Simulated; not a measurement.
# How long does CCSD(T) take for SiNH2BrF2?

SiNH2BrF2 (SMILES N[Si](F)(F)Br) has 7 atoms, and is taken here as neutral and with spin multiplicity 1. A run at the CCSD(T)/def2-TZVPP level (211 basis functions) finished in 2.5 min, on 4 threads of an Arm Neoverse V1. Every run below took under five minutes.

Neighbour distances: Si–Br 2.19 Å, Si–F 1.58 Å, Si–N 1.67 Å, N–H 1.00 to 1.01 Å. Single points, computed with an electronic-structure code. Each one ran with 4 threads of an Arm Neoverse V1.

| Method | Basis | Energy (hartree) | Correlation energy (hartree) | HOMO–LUMO gap (eV) | Dipole (D) | Wall time | Notes |
| --- | --- | --- | --- | --- | --- | --- | --- |
| LDA | def2-TZVPP (211 functions) | −3113.22132 | – | 6.37 | – | 1.2 s |  |
| BLYP-D4 | def2-TZVPP (211 functions) | −3119.64972 | – | 6.26 | – | 2.0 s |  |
| B97M-V | def2-TZVPP (211 functions) | −3119.03137 | – | 7.16 | – | 7.5 s |  |
| r²SCAN-D4 | def2-TZVPP (211 functions) | −3119.50184 | – | 7.32 | 2.69 | 4.5 s | also forces |
| HSE06-D4 | def2-TZVPP (211 functions) | −3118.96783 | – | 8.03 | – | 3.2 s |  |
| PBE0-D4 | def2-TZVPP (211 functions) | −3118.98075 | – | 8.81 | – | 3.0 s |  |
| ωB97X-V | def2-TZVPP (211 functions) | −3119.28137 | – | 13.27 | – | 7.5 s |  |
| PBE-QIDH | def2-TZVPP (211 functions) | −3118.55896 | – | – | – | 5.0 s | 17 frozen orbitals |
| MP2 | def2-QZVPP (390 functions) | −3117.77060 | −1.48877 | – | – | 17 s | 17 frozen orbitals |
| RPA@PBE | def2-TZVPP (211 functions) | −3117.79555 | −1.65049 | – | – | 4.3 s | 17 frozen orbitals |
| CCSD(T) | def2-TZVPP (211 functions) | −3117.35535 | −1.14515 | – | – | 2.5 min | 17 frozen orbitals |

At the same numerical settings on the same kind of machine, PBE-QIDH/def2-TZVPP took about 4.3 times as long as LDA/def2-TZVPP, RPA@PBE/def2-TZVPP about 3.7 times and CCSD(T)/def2-TZVPP about 130 times. No ratio to LDA/def2-TZVPP is drawn for r²SCAN-D4/def2-TZVPP or MP2/def2-QZVPP, since the runs differ in settings.

The CCSD(T)/def2-TZVPP run was launched with `dft run in.yaml --threads 4 --pin off --events-out ev --progress --plain --max-ram 10444MiB`.

Times are wall-clock times, each measured once on a shared host, where other jobs can slow it. The times of the program are those of a development build of December 2026. Unless noted, its times include a search for a lower state from other starts. Results belong to these settings; their convergence is not shown here.
